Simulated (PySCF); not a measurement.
# C2H4Br at 7 levels of theory: results, times and hardware

C2H4Br (SMILES C[CH]Br) has 7 atoms, and is taken here as neutral and with spin multiplicity 2. A run at the B3LYP-D3(BJ)/def2-TZVP level (134 basis functions) finished in 5.7 s in PySCF, on 1 thread of an Arm Neoverse V1. Every run below took under a minute.

Neighbour distances: C–Br 1.86 Å, C–C 1.48 Å, C–H 1.09 to 1.11 Å. Single points, computed with PySCF 2.14.0 (with in-house routines). Settings: def2-TZVP (134 functions); unrestricted; density fitting. Each run used 1 thread of an Arm Neoverse V1.

| Method | Energy (hartree) | Dipole (D) | Wall time |
| --- | --- | --- | --- |
| BP86-D3(BJ) | −2653.02727 | 1.44 | 8.5 s |
| PBE-D3(BJ) | −2652.25285 | 1.41 | 8.5 s |
| r²SCAN-D3(BJ) | −2652.68502 | 1.59 | 15 s |
| HF | −2650.46536 | 1.82 | 2.5 s |
| B3LYP-D3(BJ) | −2652.78748 | 1.48 | 5.7 s |
| HSE06 | −2652.33970 | 1.54 | 11 s |
| PBE0-D3(BJ) | −2652.35481 | 1.54 | 5.6 s |

On like hardware and at like settings, PBE0-D3(BJ) took about 0.66 times as long as PBE-D3(BJ). A ratio under one can come from fewer iterations or a quieter host. No ratio to PBE-D3(BJ) is drawn for r²SCAN-D3(BJ), since the runs differ in settings.

Times are wall-clock times, each measured once on a shared host, where other jobs can slow it. Results belong to these settings; their convergence is not shown here.
